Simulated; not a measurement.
# C6H6ClNS: results and run times by method

C6H6ClNS (SMILES Nc1cc(S)ccc1Cl) has 15 atoms, and is taken here as neutral and with spin multiplicity 1. A run at the CCSD(T)/def2-SVP level (164 basis functions) finished in 71 s, on 4 threads of an Arm Neoverse V1.

Neighbour distances include: C–Cl 1.76 Å, C–S 1.78 Å, C–N 1.38 Å, C–C 1.39 to 1.41 Å. Single points, run with an electronic-structure code. Hardware for each run: 4 threads of an Arm Neoverse V1.
- MP2 (def2-TZVPP, 385 functions; 17 frozen orbitals): 19 s; energy −1143.82645 hartree, correlation energy −1.52081 hartree
- CCSD(T) (def2-SVP, 164 functions; 17 frozen orbitals): 71 s; energy −1143.01748 hartree, correlation energy −1.32370 hartree

No cost ratio is given, since the runs differ in settings.

Another geometry was used too. Neighbour distances include: C–Cl 1.74 Å, C–S 1.77 Å, C–N 1.37 Å, C–C 1.38 to 1.40 Å. Single point, run with an electronic-structure code. Settings: def2-SVP (164 functions); no search from other starts. r²SCAN-D4 took 3.3 s on 4 threads of an Arm Neoverse V1. Result: energy −1144.70810 hartree.

The CCSD(T)/def2-SVP run was launched with `dft run input.yaml --threads 4 --pin off --max-ram 7830MiB --events-out events.jsonl --progress --plain --runs-dir runs`.

Times are wall-clock times, each measured once on a shared host, where other jobs can slow it. The times of the program are those of a development build of December 2026. Unless noted, its times include a search for a lower state from other starts. The results hold for the settings shown, and need not be converged.
